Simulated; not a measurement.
# The cost of calculations on GeNHO

GeNHO has 4 atoms, and is taken here with a charge of +1 and with spin multiplicity 4, which need not be its ground state. A run at the CCSDT(Q)/cc-pVDZ level (60 basis functions) finished in 1.8 min, on 1 thread of an Intel Xeon Platinum 8259CL (Cascade Lake). Every run below took under five minutes.

Neighbour distances: Ge–N 1.93 Å, N–O 1.18 Å, Ge–H 1.59 Å. Single points, computed with an electronic-structure code. Settings: cc-pVDZ (60 functions); unrestricted. Hardware for each run: 1 thread of an Intel Xeon Platinum 8259CL (Cascade Lake).

| Method | Energy (hartree) | Correlation energy (hartree) | Wall time | Notes |
| --- | --- | --- | --- | --- |
| LDA | −2202.95132 | – | 1.4 s |  |
| PBE | −2206.65525 | – | 2.7 s |  |
| r²SCAN | −2207.02183 | – | 3.4 s |  |
| HF | −2204.80278 | – | 5.5 s |  |
| B3LYP | −2207.13484 | – | 2.6 s |  |
| PBE0 | −2206.68905 | – | 2.7 s |  |
| ωB97M-V | −2206.93473 | – | 10 s |  |
| B2PLYP | −2206.56295 | – | 6.5 s | 16 frozen orbitals |
| MP2 | −2205.20036 | −0.39758 | 13 s | 11 frozen orbitals; also forces |
| RPA@PBE | −2205.38911 | −0.63454 | 4.6 s | 16 frozen orbitals |
| CCSD(T) | −2205.22559 | −0.42282 | 21 s | 16 frozen orbitals |
| CCSDT(Q) | −2205.22975 | −0.42696 | 1.8 min | 16 frozen orbitals |

No ratio to PBE is drawn for the higher levels, because of different settings or searches for a lower state. CCSDT(Q) lies 4.16 millihartree below CCSD(T).

The CCSDT(Q) run was launched with `dft run in.yaml --threads 1 --pin off --events-out ev --progress --plain --max-ram 2393MiB`.

Times are wall-clock times, each measured once on a shared host, where other jobs can slow it. The times of the program are those of a development build of December 2026. Unless noted, its times include a search for a lower state from other starts. The results hold for the settings shown, and need not be converged.
